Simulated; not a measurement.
What PBE and CCSD(T) cost for C2H6Cl2OSn

C2H6Cl2OSn has 12 atoms, and is taken here as neutral and with spin multiplicity 1. A run at the CCSD(T)/def2-TZVPP level (311 basis functions) took 22 s, on one NVIDIA H100 GPU and 2 threads of an AMD EPYC 7R13 (Zen 3). Every run below took under five minutes.

Neighbour distances include: Sn–Cl 2.32 Å, Sn–O 1.94 Å, Sn–C 2.11 Å, C–O 1.41 Å. Single points, computed with an electronic-structure code. Settings: core potential.

Method     Basis                       Energy (hartree)  Correlation energy (hartree)  HOMO–LUMO gap (eV)  Wall time  Hardware                                            Notes
LDA        def2-TZVPP (311 functions)  −1285.34225       –                             –                   4.6 s      2 threads, AMD EPYC 7R13 (Zen 3)
PBE-D4     def2-TZVPP (311 functions)  −1289.38861       –                             –                   8.6 s      2 threads, AMD EPYC 7R13 (Zen 3)
B97M-V     def2-TZVPP (311 functions)  −1289.69553       –                             –                   24 s       2 threads, AMD EPYC 7R13 (Zen 3)
r²SCAN-D4  def2-TZVPP (311 functions)  −1289.88949       –                             –                   13 s       2 threads, AMD EPYC 7R13 (Zen 3)
B3LYP-D4   def2-TZVPP (311 functions)  −1290.07471       –                             –                   9.0 s      2 threads, AMD EPYC 7R13 (Zen 3)
PBE0-D4    def2-TZVPP (311 functions)  −1289.48398       –                             6.68                13 s       2 threads, AMD EPYC 7R13 (Zen 3)
ωB97M-V    def2-TZVPP (311 functions)  −1289.78936       –                             –                   25 s       2 threads, AMD EPYC 7R13 (Zen 3)
PBE-QIDH   def2-TZVPP (311 functions)  −1289.09431       –                             –                   21 s       2 threads, AMD EPYC 7R13 (Zen 3)                    17 frozen orbitals
MP2        def2-QZVPP (573 functions)  −1288.26407       −1.58258                      –                   20 s       1 × NVIDIA H100 + 2 threads, AMD EPYC 7R13 (Zen 3)  17 frozen orbitals
RPA@PBE    def2-TZVPP (311 functions)  −1288.58502       −2.02158                      –                   21 s       2 threads, AMD EPYC 7R13 (Zen 3)                    17 frozen orbitals
CCSD(T)    def2-TZVPP (311 functions)  −1288.03105       −1.38561                      –                   22 s       1 × NVIDIA H100 + 2 threads, AMD EPYC 7R13 (Zen 3)  17 frozen orbitals

With matching settings and hardware, ωB97M-V/def2-TZVPP took about as long as B97M-V/def2-TZVPP, and PBE-QIDH/def2-TZVPP about 0.85 times as long. A ratio under one can come from fewer iterations or a quieter host. No ratio to B97M-V/def2-TZVPP is drawn for MP2/def2-QZVPP, RPA@PBE/def2-TZVPP or CCSD(T)/def2-TZVPP, because of different hardware or settings or possibly different loads on the hosts. A busy host probably lengthened the runs of MP2/def2-QZVPP and CCSD(T)/def2-TZVPP.

Neighbour distances at the start include: Sn–Cl 2.30 to 2.31 Å, Sn–O 2.02 Å, Sn–C 2.10 Å, C–O 1.41 Å. Geometry optimisation, computed with an electronic-structure code. Settings: def2-TZVP (253 functions); core potential. PBE0-D4 took 3.0 min on one NVIDIA H100 GPU and 2 threads of an AMD EPYC 7R13 (Zen 3). Result: energy −1289.48179 hartree, dipole 2.35 D.

A busy host probably lengthened the run of PBE0-D4.

The CCSD(T)/def2-TZVPP run was launched with:
    dft run in.yaml --threads 2 --pin off --events-out ev --progress --plain --max-ram 32768MiB --backend cuda --devices 0, --max-vram 18GiB

Each time is the wall time of a single run on a shared host, where other jobs can slow it. Other jobs may have used the GPU too. The program was a development build of December 2026, and later builds may differ in speed. Unless noted, its times include a search for a lower state from other starts. The results hold for the settings shown, and need not be converged.
